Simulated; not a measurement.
C2OP at 3 levels of theory: results, times and hardware

C2OP (SMILES [C]#CP=O) has 4 atoms, and is taken here as neutral and with spin multiplicity 2. A run at the MP2/def2-TZVPP level (135 basis functions) took 20 s, on 1 thread of an Arm Neoverse V2. Every run below took under a minute.

Neighbour distances: P–O 1.49 Å, C–P 1.66 Å, C–C 1.28 Å. Single points, run with an electronic-structure code. Settings: unrestricted. Each run used 1 thread of an Arm Neoverse V2.

Method  Basis                       Energy (hartree)  Correlation energy (hartree)  Dipole (D)  Wall time  Notes
PBE0    def2-TZVPD (157 functions)  −492.36660        –                             2.38        9.9 s      also forces
MP2     def2-TZVPP (135 functions)  −491.85471        −0.63174                      –           20 s       8 frozen orbitals

No ratio is drawn from the two times, since the runs differ in settings.

Another geometry was used too. Neighbour distances: P–O 1.45 Å, C–P 1.80 Å, C–C 1.21 Å. Single point, run with an electronic-structure code. Settings: def2-SVP (60 functions); unrestricted; no search from other starts. r²SCAN-D4 took 2.8 s on 1 thread of an Arm Neoverse V2. Result: energy −492.25126 hartree.

The MP2/def2-TZVPP run was launched with:
    dft run input.yaml --threads 1 --pin off --max-ram 2610MiB --events-out events.jsonl --progress --plain --runs-dir runs

Each time is the wall time of a single run on a host shared with other jobs, which makes it rough. The times of the program are those of a development build of December 2026. Unless noted, its times include a search for a lower state from other starts. The results hold for the settings shown, and need not be converged.
